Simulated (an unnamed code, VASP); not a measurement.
# B13N12: results and run times by method

The system is a supercell of composition B13N12 with a charge of +3 per cell. A run at the HSE06 level (25 atoms, 1×1×1 shifted k mesh) took 2.7 s in the unnamed code, on one NVIDIA H100 GPU and 4 threads of an AMD EPYC 7R13 (Zen 3).

Cell: 25 atoms, edges of 5.099, 5.099 and 7.649 Å, angles of 60°, 5.63 Å³ per atom. Single points with forces, populations and analysis of states, run with the unnamed code. Settings: a 1×1×1 shifted k mesh; no spin polarisation; symmetry off.

| Method | Basis | Gap (eV) | Largest force (eV/Å) | Wall time | Hardware |
| --- | --- | --- | --- | --- | --- |
| r²SCAN | PAW, 500 eV | 5.74 | 0.269 | 3.1 s | 4 threads, AMD EPYC 7R13 (Zen 3) |
| HSE06 | PAW, 420 eV | 6.69 | 0.276 | 2.7 s | 1 × NVIDIA H100 + 4 threads, AMD EPYC 7R13 (Zen 3) |

No cost ratio is given, since the runs differ in hardware and settings. At one k point in this cell, the results of HSE06 may be off.

Another structure of this composition: 25 atoms, edges of 6.642 Å, angles of 98.5°, 111° and 119.6°, 8.72 Å³ per atom. Single point with forces and stress, run with VASP 6.6.1. Settings: plane waves to 520 eV with PAW (B, N); a 2×2×2 shifted k mesh; no spin polarisation; PBE-D3(BJ). Result: largest force 0.041 eV/Å.

The HSE06 run was launched with `dft run in.yaml --threads 4 --pin off --max-ram 38950MiB --runs-dir r --events-out ev --progress --plain --backend cuda --devices 0, --max-vram 37GiB`.

Times are wall-clock times, each measured once on a shared host, where other jobs can slow it. Other jobs may have used the GPU too. The unnamed code was a development build of December 2026, and later builds may differ in speed. Gaps lie between the cell's highest filled and lowest empty level on the k mesh. The 1×1×1 mesh is coarse, and a denser one would cost more. The results hold for the settings shown, and need not be converged.
